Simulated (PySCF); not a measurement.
# Timings for LiAlCl3F: CAM-B3LYP and PBE0

LiAlCl3F has 6 atoms, and is taken here as neutral and with spin multiplicity 1. An NMR calculation at the PBE0/pcSseg-2 level (229 basis functions) finished in 34 s in PySCF, on 1 thread of an Arm Neoverse V1. Every run below took under a minute.

Neighbour distances include: Al–Cl 2.11 to 2.24 Å, Al–F 1.77 Å, Li–Cl 2.27 Å, Li–Al 2.74 Å. TDDFT calculation with polarisability, run with PySCF 2.14.0 (with in-house routines). Settings: def2-SVPD (140 functions); density fitting. CAM-B3LYP (6 singlets and 2 triplets) took 19 s on 1 thread of an Arm Neoverse V1. Result: lowest singlet excitation 6.87 eV, HOMO–LUMO gap 8.94 eV.

The geometry is the same as above. NMR calculation with field gradients, run with PySCF 2.14.0 (with in-house routines). Settings: pcSseg-2 (229 functions); density fitting. PBE0 took 34 s on 1 thread of an Arm Neoverse V1. Result: HOMO–LUMO gap 7.17 eV.

Times are wall-clock times, each measured once on a shared host, where other jobs can slow it. The results hold for the settings shown, and need not be converged.
